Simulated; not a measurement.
# What PBE and RPA@PBE cost for Au5O2

Au5O2 has 7 atoms, and is taken here with a charge of +1 and with spin multiplicity 1. A run at the RPA@PBE/def2-TZVP level (262 basis functions) took 18 s, on 4 threads of an Arm Neoverse V2, building on an earlier run. Every run below took under a minute.

Neighbour distances: Au–Au 2.73 to 3.28 Å, Au–O 1.97 to 2.25 Å. Single points, run with an electronic-structure code. Settings: def2-TZVP (262 functions); no search from other starts; core potential; started from an earlier run. Each run used 4 threads of an Arm Neoverse V2.

| Method | Energy (hartree) | Correlation energy (hartree) | HOMO–LUMO gap (eV) | Wall time | Notes |
| --- | --- | --- | --- | --- | --- |
| PBE-D4 | −828.97276 | – | 0.60 | 5.5 s | also forces |
| revPBE-D4 | −829.30719 | – | 0.62 | 4.3 s |  |
| B97M-V | −828.78875 | – | 0.81 | 21 s |  |
| r²SCAN-D4 | −829.11744 | – | 0.76 | 10 s |  |
| B3LYP-D4 | −829.13590 | – | 1.93 | 8.5 s |  |
| PBE0-D4 | −828.69635 | – | 2.32 | 11 s |  |
| MP2 | −826.04352 | −2.63084 | – | 9.5 s | 2 frozen orbitals |
| RPA@PBE | −826.68253 | −3.48260 | – | 18 s | 2 frozen orbitals |

No ratio to PBE-D4 is drawn for the higher levels, since the runs differ in settings.

The RPA@PBE run was launched with `dft run in.yaml --threads 4 --pin off --events-out ev --progress --plain --max-ram 4787MiB`.

Times are wall-clock times, each measured once on a shared host, where other jobs can slow it. The program was a development build of December 2026, and later builds may differ in speed. Results belong to these settings; their convergence is not shown here.
